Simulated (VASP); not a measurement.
# ZnS at 5 levels of theory: results, times and hardware

The system is a periodic cell of composition ZnS. A run at the B3LYP level (32 atoms, 1×1×1 shifted k mesh) finished in 18 min in VASP, with 1 MPI rank on an Intel Xeon.

Cell: 32 atoms, space group F-43m, edges of 9.429 Å, angles of 109.5°, 20.16 Å³ per atom. Single points, run with VASP 6.6.1. Settings: no spin polarisation. Hardware for each run: 1 MPI rank on an Intel Xeon.
- PBE (plane waves to 500 eV with PAW (S, Zn); 1×1×1 mesh): 3.9 min; gap 2.00 eV, pressure 0.5 GPa
- r²SCAN (plane waves to 550 eV with PAW (S, Zn); 1×1×1 shifted mesh; symmetry off): 13 min; gap 4.39 eV, pressure −2.0 GPa
- B3LYP (plane waves to 400 eV with PAW (S, Zn); 1×1×1 shifted mesh; PRECFOCK = Fast; symmetry off; also fields on a grid): 18 min; gap 5.55 eV, pressure 1.8 GPa
- HSE06 (plane waves to 400 eV with PAW (S, Zn); 1×1×1 shifted mesh; PRECFOCK = Fast; symmetry off): 17 min; gap 5.18 eV, pressure −1.0 GPa
- PBE0 (plane waves to 400 eV with PAW (S, Zn); 1×1×1 mesh; PRECFOCK = Fast): 10 min; gap 4.09 eV, pressure −1.3 GPa

No ratio to PBE is drawn for the higher levels, since the runs differ in settings. The times of r²SCAN, B3LYP, HSE06 and PBE0 include a first step with PBE, which took 4.6 min, 3.5 min, 3.2 min and 2.1 min.

Each step of the B3LYP run was launched with `mpirun -np 1 vasp_std > vasp.out`.

Each time is the wall time of a single run on a host shared with other jobs, which makes it rough. Gaps are read on the k mesh, which can miss the band edges. The 1×1×1 mesh is coarse, and a denser one would cost more. The results hold for the settings shown, and need not be converged.
